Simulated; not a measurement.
# How long does r²SCAN take for SnGeH2ClF2?

SnGeH2ClF2 has 7 atoms, and is taken here with a charge of +1 and with spin multiplicity 1. A run at the r²SCAN-D4/def2-SVP level (114 basis functions) took 2.3 s, on 2 threads of an Arm Neoverse V2. Every run below took under ten seconds.

Neighbour distances include: Sn–F 2.28 Å, Ge–Cl 2.03 Å, Ge–F 1.72 to 2.13 Å, Sn–H 1.90 Å. Single points, computed with an electronic-structure code. Hardware for each run: 2 threads of an Arm Neoverse V2.

| Method | Basis | Energy (hartree) | HOMO–LUMO gap (eV) | Wall time | Notes |
| --- | --- | --- | --- | --- | --- |
| r²SCAN-D4 | def2-SVP (114 functions) | −2951.59750 | 2.79 | 2.3 s | no search from other starts; core potential |
| HF | STO-3G (66 functions) | −8666.71059 | – | 0.70 s |  |

No ratio is drawn from the two times, since the runs differ in settings.

The r²SCAN-D4/def2-SVP run was launched with `dft run input.yaml --threads 2 --pin off --max-ram 4350MiB --events-out events.jsonl --progress --plain --runs-dir runs`.

Each time is the wall time of a single run on a host shared with other jobs, which makes it rough. The program was a development build of December 2026, and later builds may differ in speed. Unless noted, its times include a search for a lower state from other starts. The results hold for the settings shown, and need not be converged.
